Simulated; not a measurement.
# Timings for BNH6SO2: PBE, CCSD(T) and more

BNH6SO2 has 11 atoms, and is taken here as neutral and with spin multiplicity 1. A run at the CCSD(T)/def2-TZVPP level (250 basis functions) finished in 97 s, on 8 threads of an Arm Neoverse V1. Every run below took under five minutes.

Neighbour distances include: B–O 1.37 Å, B–N 1.42 Å, S–H 1.34 to 1.35 Å, O–H 0.96 Å. No bond of normal length joins BNH4O2 and H2S, which come within 2.54 Å. The geometry need not be a minimum. Single points, computed with an electronic-structure code. Each one ran with 8 threads of an Arm Neoverse V1.

| Method | Basis | Energy (hartree) | Correlation energy (hartree) | HOMO–LUMO gap (eV) | Wall time | Notes |
| --- | --- | --- | --- | --- | --- | --- |
| LDA | def2-TZVPP (250 functions) | −628.92099 | – | – | 0.75 s |  |
| PBE-D4 | def2-TZVPP (250 functions) | −631.68681 | – | – | 1.1 s |  |
| B97M-V | def2-TZVPP (250 functions) | −631.97889 | – | – | 4.5 s |  |
| r²SCAN-D4 | def2-TZVPP (250 functions) | −631.97772 | – | – | 2.3 s |  |
| HF | STO-3G (35 functions) | −622.56766 | – | – | 0.10 s |  |
| B3LYP-D4 | def2-TZVPP (250 functions) | −632.16564 | – | – | 1.4 s |  |
| PBE0-D4 | def2-TZVPP (250 functions) | −631.72992 | – | 7.93 | 1.6 s |  |
| ωB97M-V | def2-TZVPP (250 functions) | −632.02074 | – | – | 4.2 s |  |
| B2PLYP | def2-TZVPP (250 functions) | −631.83385 | – | – | 2.9 s | 9 frozen orbitals |
| MP2 | def2-QZVPP (478 functions) | −631.25166 | −1.06565 | – | 17 s | 9 frozen orbitals |
| RPA@PBE | def2-TZVPP (250 functions) | −631.68167 | −1.57379 | – | 3.1 s | 9 frozen orbitals |
| CCSD(T) | def2-TZVPP (250 functions) | −631.22686 | −1.06350 | – | 97 s | 9 frozen orbitals |

At the same numerical settings on the same kind of machine, B2PLYP/def2-TZVPP took about 2.6 times as long as PBE-D4/def2-TZVPP, RPA@PBE/def2-TZVPP about 2.8 times and CCSD(T)/def2-TZVPP about 88 times. No ratio to PBE-D4/def2-TZVPP is drawn for MP2/def2-QZVPP, since the runs differ in settings.

The CCSD(T)/def2-TZVPP run was launched with `dft run in.yaml --threads 8 --pin off --events-out ev --progress --plain --max-ram 19148MiB`.

Times are wall-clock times, each measured once on a host shared with other jobs, which makes it rough. The program was a development build of December 2026, and later builds may differ in speed. Unless noted, its times include a search for a lower state from other starts. The results hold for the settings shown, and need not be converged.
